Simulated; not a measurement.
# Zn32CSe32 at 2 levels of theory: results, times and hardware

The system is a supercell of composition Zn32CSe32. A run at the HSE06 level (65 atoms, 1×1×1 shifted k mesh) needed 44 s, on one NVIDIA GB200 GPU and 8 threads of an Arm Neoverse V2.

Cell: 65 atoms, edges of 11.267 Å, angles of 90°, 22.00 Å³ per atom. Single points with forces, populations and analysis of states, run with an electronic-structure code. Settings: a 1×1×1 shifted k mesh; no spin polarisation; symmetry off. Each run used one NVIDIA GB200 GPU and 8 threads of an Arm Neoverse V2.
- r²SCAN (plane waves to 500 eV with PAW): 5.3 s; gap 1.59 eV, largest force 0.247 eV/Å
- HSE06 (plane waves to 420 eV with PAW): 44 s; gap 2.05 eV, largest force 0.181 eV/Å

No cost ratio is given, since the runs differ in settings.

The HSE06 run was launched with `dft run in.yaml --threads 8 --pin off --max-ram 118750MiB --runs-dir r --events-out ev --progress --plain --backend cuda --devices 0, --max-vram 170GiB`.

Each time is the wall time of a single run on a host shared with other jobs, which makes it rough. Other jobs may have used the GPU too. The times of the program are those of a development build of December 2026. Gaps lie between the cell's highest filled and lowest empty level on the k mesh. Results belong to these settings; their convergence is not shown here.
